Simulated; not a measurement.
# C2H11NOSi2: results and run times by method

C2H11NOSi2 (SMILES CCN[SiH2]O[SiH3]) has 17 atoms, and is taken here as neutral and with spin multiplicity 3, which need not be its ground state. A run at the PBE0/def2-SVPD level (219 basis functions) took 16 s, on 4 threads of an Arm Neoverse V1. Every run below took under a minute.

Neighbour distances include: Si–O 1.66 to 1.67 Å, Si–N 1.72 Å, C–N 1.45 Å, C–C 1.52 Å. Single point, computed with an electronic-structure code. Settings: def2-SVPD (219 functions); unrestricted. PBE0 took 16 s on 4 threads of an Arm Neoverse V1. Result: energy −790.85816 hartree.

Another geometry was used too. Neighbour distances include: Si–O 1.62 Å, Si–N 1.72 Å, C–N 1.45 Å, C–C 1.53 Å. Single point, computed with an electronic-structure code. Settings: def2-SVP (147 functions); unrestricted; no search from other starts. r²SCAN-D4 took 6.0 s on 4 threads of an Arm Neoverse V1. Result: energy −791.13833 hartree.

The PBE0/def2-SVPD run was launched with `dft run input.yaml --threads 4 --pin off --max-ram 7830MiB --events-out events.jsonl --progress --plain --runs-dir runs`.

Each time is the wall time of a single run on a shared host, where other jobs can slow it. The times of the program are those of a development build of December 2026. Unless noted, its times include a search for a lower state from other starts. The results hold for the settings shown, and need not be converged.
